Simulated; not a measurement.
# What r²SCAN and CCSD(T) cost for C6H9Cl2

C6H9Cl2 (SMILES C=C[C+](C)CC(Cl)Cl) has 17 atoms, and is taken here with a charge of +1 and with spin multiplicity 1. A run at the CCSD(T)/def2-SVP level (165 basis functions) needed 59 s, on 4 threads of an Arm Neoverse V2. Every run below took under a minute.

Neighbour distances: C–Cl 1.77 to 1.79 Å, C–C 1.36 to 1.56 Å, C–H 1.09 to 1.11 Å. Single points, run with an electronic-structure code. Each one ran with 4 threads of an Arm Neoverse V2.

| Method | Basis | Energy (hartree) | Correlation energy (hartree) | Wall time | Notes |
| --- | --- | --- | --- | --- | --- |
| MP2 | def2-TZVPP (396 functions) | −1152.60391 | −1.34755 | 16 s | 16 frozen orbitals |
| CCSD(T) | def2-SVP (165 functions) | −1151.87590 | −1.19392 | 59 s | 16 frozen orbitals |

No ratio is drawn from the two times, since the runs differ in settings.

Another geometry was used too. Neighbour distances: C–Cl 1.78 Å, C–C 1.35 to 1.56 Å, C–H 1.08 to 1.11 Å. Single point, run with an electronic-structure code. Settings: def2-SVP (165 functions); no search from other starts. r²SCAN-D4 took 3.0 s on 4 threads of an Arm Neoverse V2. Result: energy −1153.47129 hartree.

The CCSD(T)/def2-SVP run was launched with `dft run input.yaml --threads 4 --pin off --max-ram 7830MiB --events-out events.jsonl --progress --plain --runs-dir runs`.

Each time is the wall time of a single run on a host shared with other jobs, which makes it rough. The times of the program are those of a development build of December 2026. Unless noted, its times include a search for a lower state from other starts. Results belong to these settings; their convergence is not shown here.
